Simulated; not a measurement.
ZrSiNH5OI2 at 7 levels of theory: results, times and hardware

ZrSiNH5OI2 has 11 atoms, and is taken here with a charge of +1 and with spin multiplicity 2. A run at the MP2/def2-TZVPP level (330 basis functions) took 19 s, on one NVIDIA H100 GPU and 1 thread of an AMD EPYC 7R13 (Zen 3). Every run below took under five minutes.

Neighbour distances include: Zr–I 2.74 Å, Zr–O 1.91 Å, Zr–N 2.00 Å, Si–O 1.68 Å. The geometry need not be a minimum. Single points, run with an electronic-structure code. Settings: unrestricted; core potential.

Method   Basis                       Energy (hartree)  Correlation energy (hartree)  Wall time  Hardware                                           Notes
PBE      def2-SVP (154 functions)    −1064.39556       –                             35 s       1 thread, AMD EPYC 7R13 (Zen 3)
r²SCAN   def2-SVP (154 functions)    −1064.86793       –                             79 s       1 thread, AMD EPYC 7R13 (Zen 3)
B3LYP    def2-SVP (154 functions)    −1064.92750       –                             69 s       1 thread, AMD EPYC 7R13 (Zen 3)
PBE0     def2-SVP (154 functions)    −1064.43970       –                             64 s       1 thread, AMD EPYC 7R13 (Zen 3)
ωB97M-V  def2-SVP (154 functions)    −1064.48769       –                             3.8 min    1 thread, AMD EPYC 7R13 (Zen 3)
B2PLYP   def2-SVP (154 functions)    −1063.71101       –                             73 s       1 thread, AMD EPYC 7R13 (Zen 3)                    29 frozen orbitals
MP2      def2-TZVPP (330 functions)  −1062.00629       −0.92572                      19 s       1 × NVIDIA H100 + 1 thread, AMD EPYC 7R13 (Zen 3)  29 frozen orbitals

No ratio to PBE/def2-SVP is drawn for the higher levels, because of different hardware or settings or searches for a lower state.

The MP2/def2-TZVPP run was launched with:
    dft run in.yaml --threads 1 --pin off --events-out ev --progress --plain --max-ram 16896MiB --backend cuda --devices 0, --max-vram 18GiB

Each time is the wall time of a single run on a host shared with other jobs, which makes it rough. Other jobs may have used the GPU too. The times of the program are those of a development build of December 2026. Unless noted, its times include a search for a lower state from other starts. The results hold for the settings shown, and need not be converged.
